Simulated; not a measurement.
The cost of calculations on CH5BrSi

CH5BrSi (SMILES C[SiH2]Br) has 8 atoms, and is taken here as neutral and with spin multiplicity 1. A run at the CCSD(T)/cc-pVDZ level (84 basis functions) finished in 17 s, on 1 thread of an Arm Neoverse V1. Every run below took under five minutes.

Neighbour distances: Si–Br 2.23 Å, Si–C 1.86 Å, Si–H 1.48 Å, C–H 1.09 Å. Single points, computed with an electronic-structure code. Settings: cc-pVDZ (84 functions). Each one ran with 1 thread of an Arm Neoverse V1.

Method   Energy (hartree)  Correlation energy (hartree)  HOMO–LUMO gap (eV)  Wall time  Notes
BLYP     −2904.75891       –                             6.25                7.2 s
SVWN5    −2899.66206       –                             6.11                5.1 s
r²SCAN   −2904.71272       –                             6.98                16 s
HF       −2902.15374       –                             14.95               3.6 s
B3LYP    −2904.83080       –                             8.01                9.6 s
PBE0     −2904.31075       –                             8.48                9.6 s
ωB97M-V  −2904.58105       –                             12.62               73 s
B2PLYP   −2904.16997       –                             –                   14 s       15 frozen orbitals
MP2      −2902.53000       −0.37627                      –                   3.9 s      15 frozen orbitals
RPA@PBE  −2902.77753       −0.65163                      –                   12 s       15 frozen orbitals
CCSD(T)  −2902.58349       −0.42975                      –                   17 s       15 frozen orbitals

At the same numerical settings on the same kind of machine, B2PLYP took about 1.9 times as long as BLYP, MP2 about 0.54 times and RPA@PBE about 1.7 times. A ratio under one can come from fewer iterations or a quieter host. No ratio to BLYP is drawn for CCSD(T), since the runs differ in settings. MP2 gives 88 % of the correlation energy of CCSD(T).

The CCSD(T) run was launched with:
    dft run molecule.yaml --threads 1 --pin off --max-ram 2610MiB --events-out events.jsonl --progress --plain --runs-dir runs

Each time is the wall time of a single run on a shared host, where other jobs can slow it. The program was a development build of December 2026, and later builds may differ in speed. Unless noted, its times include a search for a lower state from other starts. The results hold for the settings shown, and need not be converged.
